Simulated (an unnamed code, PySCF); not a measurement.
What KT2 and PBE0 cost for C5H9B

C5H9B (SMILES BCC(=C)C=C) has 15 atoms, and is taken here as neutral and with spin multiplicity 1. A TDDFT calculation at the PBE0/def2-SVPD level (192 basis functions) finished in 13 s in PySCF, on 1 thread of an AMD EPYC 9R45 (Zen 5).

Neighbour distances: C–C 1.33 to 1.50 Å, B–C 1.58 Å, C–H 1.08 to 1.09 Å, B–H 1.17 Å. TDDFT calculations with polarisability, run with PySCF 2.14.0 (with in-house routines). Settings: density fitting.

Method  Basis                          Lowest singlet excitation (eV)  HOMO–LUMO gap (eV)  Wall time  Hardware                         Notes
KT2     6-311+G(2d,p) (216 functions)  3.53                            3.50                2.4 min    1 thread, Intel Xeon at 2.5 GHz  3 singlets and 5 triplets
PBE0    def2-SVPD (192 functions)      4.39                            5.57                13 s       1 thread, AMD EPYC 9R45 (Zen 5)  6 singlets and 2 triplets; also fields on a grid

No ratio is drawn from the two times, since the runs differ in hardware and settings.

Neighbour distances: C–C 1.33 to 1.50 Å, B–C 1.58 Å, C–H 1.08 to 1.09 Å, B–H 1.17 Å. Single point, computed with the unnamed code. Settings: def2-SVP (129 functions); no search from other starts. r²SCAN-D4 result: energy −220.41985 hartree.

The r²SCAN-D4/def2-SVP run was launched with:
    dft run input.yaml --threads 2 --pin off --max-ram 4350MiB --events-out events.jsonl --progress --plain --runs-dir runs

Times are wall-clock times, each measured once on a host shared with other jobs, which makes it rough. The results hold for the settings shown, and need not be converged.
